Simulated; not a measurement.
# Cr3N3: results and run times by method

Cr3N3 has 6 atoms, and is taken here as neutral and with spin multiplicity 6, which need not be its ground state. A run at the CCSD(T)/def2-SVP level (135 basis functions) needed 2.2 min, on 4 threads of an Intel Xeon Platinum 8581C (Emerald Rapids), building on an earlier run. Every run below took under five minutes.

Neighbour distances: Cr–Cr 2.71 to 2.87 Å, Cr–N 1.74 to 2.15 Å, N–N 1.21 Å. Single points, run with an electronic-structure code. Settings: unrestricted; no search from other starts. Hardware for each run: 4 threads of an Intel Xeon Platinum 8581C (Emerald Rapids).

| Method | Basis | Energy (hartree) | Correlation energy (hartree) | Wall time | Notes |
| --- | --- | --- | --- | --- | --- |
| PBE-D4 | def2-TZVP (228 functions) | −3296.89534 | – | 6.0 s | started from an earlier run |
| r²SCAN-D4 | def2-TZVP (228 functions) | −3297.57788 | – | 14 s | started from an earlier run |
| HF | STO-3G (69 functions) | −3258.26135 | – | 4.3 s |  |
| B3LYP-D4 | def2-TZVP (228 functions) | −3297.75947 | – | 13 s | started from an earlier run |
| PBE0-D4 | def2-TZVP (228 functions) | −3296.86957 | – | 16 s | started from an earlier run |
| r²SCANh-D4 | def2-TZVP (228 functions) | −3297.50693 | – | 18 s | started from an earlier run |
| MP2 | def2-TZVP (228 functions) | −3294.91400 | −1.62726 | 14 s | 18 frozen orbitals; started from an earlier run |
| CCSD(T) | def2-SVP (135 functions) | −3293.98843 | −1.32232 | 2.2 min | 18 frozen orbitals; started from an earlier run |

No ratio to PBE-D4/def2-TZVP is drawn for the higher levels, because of different settings or a start from an earlier run. ⟨S²⟩ of the unrestricted determinant reaches 13.99, against 8.75 for a pure spin state. The T1 diagnostic reaches 0.066, so coupled cluster is less dependable here than usual.

The CCSD(T)/def2-SVP run was launched with `dft run in.yaml --threads 4 --pin off --events-out ev --progress --plain --max-ram 4787MiB`.

Times are wall-clock times, each measured once on a host shared with other jobs, which makes it rough. The program was a development build of December 2026, and later builds may differ in speed. The results hold for the settings shown, and need not be converged.
